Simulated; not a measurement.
# C3H6ClGeN at 3 levels of theory: results, times and hardware

C3H6ClGeN (SMILES N=CC=[CH][GeH2][Cl]) has 12 atoms, and is taken here as neutral and with spin multiplicity 1. A run at the CCSD(T)/def2-SVP level (136 basis functions) finished in 25 s, on 4 threads of an Arm Neoverse V1.

Neighbour distances include: Ge–Cl 2.19 Å, Ge–C 1.94 Å, C–N 1.29 Å, C–C 1.35 to 1.47 Å. Single points, run with an electronic-structure code. Each run used 4 threads of an Arm Neoverse V1.
- MP2 (def2-TZVPP, 298 functions; 18 frozen orbitals): 9.9 s; energy −2707.61768 hartree, correlation energy −1.12305 hartree
- CCSD(T) (def2-SVP, 136 functions; 18 frozen orbitals): 25 s; energy −2706.87867 hartree, correlation energy −1.00092 hartree

No cost ratio is given, since the runs differ in settings.

Another geometry was used too. Neighbour distances include: Ge–Cl 2.10 Å, Ge–C 1.96 Å, C–N 1.26 Å, C–C 1.33 to 1.46 Å. Single point, computed with an electronic-structure code. Settings: def2-SVP (136 functions); no search from other starts. r²SCAN-D4 took 2.0 s on 4 threads of an Arm Neoverse V1. Result: energy −2709.20739 hartree.

The CCSD(T)/def2-SVP run was launched with `dft run input.yaml --threads 4 --pin off --max-ram 7830MiB --events-out events.jsonl --progress --plain --runs-dir runs`.

Times are wall-clock times, each measured once on a host shared with other jobs, which makes it rough. The times of the program are those of a development build of December 2026. Unless noted, its times include a search for a lower state from other starts. Results belong to these settings; their convergence is not shown here.
